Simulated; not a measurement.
# Timings for CsUO3Cl: PBE and r²SCAN

The system is a crystal of composition CsUO3Cl. A relaxation of the atoms at the r²SCAN level (12 atoms, 3×5×3 k mesh) finished in 3.6 min, on 1 thread of an Arm Neoverse V2. Every run below took under five minutes.

Starting cell: 12 atoms, space group P2_1/m, edges of 7.777, 4.125 and 8.770 Å, angles of 90°, 105.5° and 90°, 22.59 Å³ per atom. Relaxations of the atoms, computed with an electronic-structure code. Further output: populations and field gradients. Settings: a 3×5×3 k mesh; no spin polarisation.

| Method | Basis | Gap (eV) | Wall time | Hardware |
| --- | --- | --- | --- | --- |
| PBE | PAW, 420 eV | 1.82 | 62 s | 1 thread, Intel Xeon Platinum 8375C (Ice Lake) |
| r²SCAN | PAW, 500 eV | 2.11 | 3.6 min | 1 thread, Arm Neoverse V2 |

No cost ratio is given, since the runs differ in hardware and settings.

The r²SCAN run was launched with `dft run input.yaml --threads 1 --pin off --max-ram 3072MiB --backend cpu --events-out ev --progress --plain --runs-dir out`.

Each time is the wall time of a single run on a shared host, where other jobs can slow it. The program was a development build of December 2026, and later builds may differ in speed. Gaps are read on the k mesh, which can miss the band edges. The results hold for the settings shown, and need not be converged.
